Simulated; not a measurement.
# Timings for AlSiH3OF2: HF and r²SCAN

AlSiH3OF2 (SMILES F[SiH](F)[O][AlH2]) has 8 atoms, and is taken here as neutral and with spin multiplicity 1. A run at the r²SCAN-D4/def2-SVP level (93 basis functions) needed 5.7 s, on 1 thread of an AMD EPYC (Zen 3).

Neighbour distances include: Si–F 1.59 Å, Si–O 1.61 Å, Al–O 1.68 Å, Si–H 1.43 Å. Single points, run with an electronic-structure code. Each one ran with 1 thread of an AMD EPYC (Zen 3).
- r²SCAN-D4 (def2-SVP, 93 functions; no search from other starts): 5.7 s; energy −808.28977 hartree, HOMO–LUMO gap 5.95 eV
- HF (STO-3G, 36 functions): 0.82 s; energy −796.38928 hartree

No cost ratio is given, since the runs differ in settings.

The r²SCAN-D4/def2-SVP run was launched with `dft run input.yaml --threads 1 --pin off --max-ram 2610MiB --events-out events.jsonl --progress --plain --runs-dir runs`.

Times are wall-clock times, each measured once on a host shared with other jobs, which makes it rough. The program was a development build of December 2026, and later builds may differ in speed. Unless noted, its times include a search for a lower state from other starts. Results belong to these settings; their convergence is not shown here.
